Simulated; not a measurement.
CH3BrSi2 at 2 levels of theory: results, times and hardware

CH3BrSi2 (SMILES C=[SiH][Si]Br) has 7 atoms, and is taken here as neutral and with spin multiplicity 1. A run at the r²SCAN-D4/def2-SVP level (97 basis functions) finished in 6.0 s, on 1 thread of an AMD EPYC (Zen 3). Every run below took under ten seconds.

Neighbour distances include: Si–Br 2.33 Å, Si–Si 2.27 Å, Si–C 1.77 Å, Si–H 1.49 Å. Single points, run with an electronic-structure code. Each run used 1 thread of an AMD EPYC (Zen 3).

Method     Basis                    Energy (hartree)  HOMO–LUMO gap (eV)  Wall time  Notes
r²SCAN-D4  def2-SVP (97 functions)  −3192.38302       1.42                6.0 s      no search from other starts
HF         STO-3G (44 functions)    −3154.91557       –                   0.92 s

No cost ratio is given, since the runs differ in settings.

The r²SCAN-D4/def2-SVP run was launched with:
    dft run input.yaml --threads 1 --pin off --max-ram 2610MiB --events-out events.jsonl --progress --plain --runs-dir runs

Each time is the wall time of a single run on a shared host, where other jobs can slow it. The times of the program are those of a development build of December 2026. Unless noted, its times include a search for a lower state from other starts. The results hold for the settings shown, and need not be converged.
